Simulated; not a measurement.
# C3H8AlFO: results and run times by method

C3H8AlFO (SMILES CO[CH2][Al]([CH3])[F]) has 14 atoms, and is taken here as neutral and with spin multiplicity 3, which need not be its ground state. A run at the PBE0/def2-SVPD level (194 basis functions) needed 11 s, on 2 threads of an Intel Xeon Platinum 8488C (Sapphire Rapids). Every run below took under a minute.

Neighbour distances: Al–F 1.68 Å, Al–C 1.95 to 1.99 Å, C–O 1.40 to 1.43 Å, C–H 1.10 to 1.12 Å. Single point, computed with an electronic-structure code. Settings: def2-SVPD (194 functions); unrestricted. PBE0 took 11 s on 2 threads of an Intel Xeon Platinum 8488C (Sapphire Rapids). Result: energy −535.80504 hartree.

Another geometry was used too. Neighbour distances: Al–F 1.66 Å, Al–C 1.98 to 2.02 Å, C–O 1.38 to 1.43 Å, C–H 1.09 to 1.12 Å. Single point, computed with an electronic-structure code. Settings: def2-SVP (128 functions); unrestricted; no search from other starts. r²SCAN-D4 took 4.2 s on 2 threads of an Intel Xeon Platinum 8488C (Sapphire Rapids). Result: energy −536.03485 hartree.

The PBE0/def2-SVPD run was launched with `dft run input.yaml --threads 2 --pin off --max-ram 5220MiB --events-out events.jsonl --progress --plain --runs-dir runs`.

Times are wall-clock times, each measured once on a shared host, where other jobs can slow it. The times of the program are those of a development build of December 2026. Unless noted, its times include a search for a lower state from other starts. The results hold for the settings shown, and need not be converged.
